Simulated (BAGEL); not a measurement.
# C2H3N2Si at 3 levels of theory: results, times and hardware

C2H3N2Si (SMILES C=N[SiH-]C#N) has 8 atoms, and is taken here with a charge of −1 and with spin multiplicity 1. A run at the B3LYP/6-31G* level (80 basis functions) finished in 9.0 s in BAGEL, on 1 thread of an Arm Neoverse V2. Every run below took under ten seconds.

Neighbour distances include: Si–N 1.68 Å, Si–C 1.84 Å, C–N 1.17 to 1.28 Å, Si–H 1.48 Å. Single points, run with BAGEL 1.2.2. Settings: 6-31G* (80 functions); density fitting with qzvpp-jkfit. Hardware for each run: 1 thread of an Arm Neoverse V2.

| Method | Energy (hartree) | HOMO–LUMO gap (eV) | Wall time |
| --- | --- | --- | --- |
| HF | −475.25487 | 9.46 | 1.8 s |
| B3LYP | −476.99469 | 3.74 | 9.0 s |
| PBE0 | −476.62987 | 4.08 | 9.3 s |

No ratio to HF is drawn for B3LYP or PBE0, because of a very short run. The highest filled level lies above zero in at least one run, where the extra charge is then held only by the finite basis.

The B3LYP run was launched with `BAGEL_NUM_THREADS=1 BAGEL dft.json > dft.out`.

Times are wall-clock times, each measured once on a shared host, where other jobs can slow it. The results hold for the settings shown, and need not be converged.
